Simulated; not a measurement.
# What PBE and r²SCAN cost for ZnSe3

The system is a crystal of composition ZnSe3. A run at the r²SCAN level (8 atoms, 6×6×4 k mesh) needed 2.2 min, on 1 thread of an Arm Neoverse V1.

Cell: 8 atoms, space group P-42_1m, edges of 5.679, 5.679 and 7.878 Å, angles of 90°, 31.76 Å³ per atom. Single points with forces and stress, run with an electronic-structure code. Settings: no spin polarisation. Each one ran with 1 thread of an Arm Neoverse V1.
- PBE (plane waves to 420 eV with PAW; 4×4×2 mesh): 17 s; gap 1.03 eV, pressure 0.0 GPa, largest force 0.007 eV/Å
- r²SCAN (plane waves to 500 eV with PAW; 6×6×4 mesh): 2.2 min; gap 1.24 eV, pressure −1.5 GPa, largest force 0.229 eV/Å

No ratio is drawn from the two times, since the runs differ in settings.

The r²SCAN run was launched with `dft run input.yaml --threads 1 --pin off --max-ram 2560MiB --backend cpu --events-out ev --progress --plain --runs-dir out`.

Times are wall-clock times, each measured once on a host shared with other jobs, which makes it rough. The program was a development build of December 2026, and later builds may differ in speed. Gaps are read on the k mesh, which can miss the band edges. The results hold for the settings shown, and need not be converged.
